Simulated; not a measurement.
# The cost of calculations on RbCu4S3

The system is a crystal of composition RbCu4S3. A relaxation of cell and atoms at the r²SCAN level (8 atoms, 10×10×4 k mesh) took 6.7 min, on 1 thread of an Arm Neoverse V1.

Starting cell: 8 atoms, space group P4/mmm, edges of 3.875, 3.875 and 9.497 Å, angles of 90°, 17.83 Å³ per atom. Relaxations of cell and atoms, computed with an electronic-structure code. Settings: a 10×10×4 k mesh; no spin polarisation.
- PBE (plane waves to 420 eV with PAW): 9.4 min on 1 thread of an Intel Xeon at 2.5 GHz (Skylake/Cascade Lake); relaxed volume 18.51 Å³/atom, no gap
- r²SCAN (plane waves to 500 eV with PAW): 6.7 min on 1 thread of an Arm Neoverse V1; relaxed volume 17.95 Å³/atom, no gap

No cost ratio is given, since the runs differ in hardware and settings.

The r²SCAN run was launched with `dft run input.yaml --threads 1 --pin off --max-ram 2560MiB --backend cpu --events-out ev --progress --plain --runs-dir out`.

Each time is the wall time of a single run on a host shared with other jobs, which makes it rough. The program was a development build of December 2026, and later builds may differ in speed. The results hold for the settings shown, and need not be converged.
